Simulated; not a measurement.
# What r²SCAN and CCSD(T) cost for C5H7ClS

C5H7ClS (SMILES CC(=S)C(C)=CCl) has 14 atoms, and is taken here as neutral and with spin multiplicity 1. A run at the CCSD(T)/def2-SVP level (141 basis functions) needed 26 s, on 4 threads of an Arm Neoverse V1.

Neighbour distances: C–Cl 1.73 Å, C–S 1.66 Å, C–C 1.37 to 1.51 Å, C–H 1.10 to 1.11 Å. Single points, computed with an electronic-structure code. Each run used 4 threads of an Arm Neoverse V1.
- MP2 (def2-TZVPP, 337 functions; 15 frozen orbitals): 11 s; energy −1051.69116 hartree, correlation energy −1.19405 hartree
- CCSD(T) (def2-SVP, 141 functions; 15 frozen orbitals): 26 s; energy −1051.04732 hartree, correlation energy −1.05771 hartree

No cost ratio is given, since the runs differ in settings.

Another geometry was used too. Neighbour distances: C–Cl 1.70 Å, C–S 1.64 Å, C–C 1.35 to 1.50 Å, C–H 1.08 to 1.09 Å. Single point, run with an electronic-structure code. Settings: def2-SVP (141 functions); no search from other starts. r²SCAN-D4 took 2.1 s on 4 threads of an Arm Neoverse V1. Result: energy −1052.52248 hartree.

The CCSD(T)/def2-SVP run was launched with `dft run input.yaml --threads 4 --pin off --max-ram 7830MiB --events-out events.jsonl --progress --plain --runs-dir runs`.

Times are wall-clock times, each measured once on a shared host, where other jobs can slow it. The program was a development build of December 2026, and later builds may differ in speed. Unless noted, its times include a search for a lower state from other starts. Results belong to these settings; their convergence is not shown here.
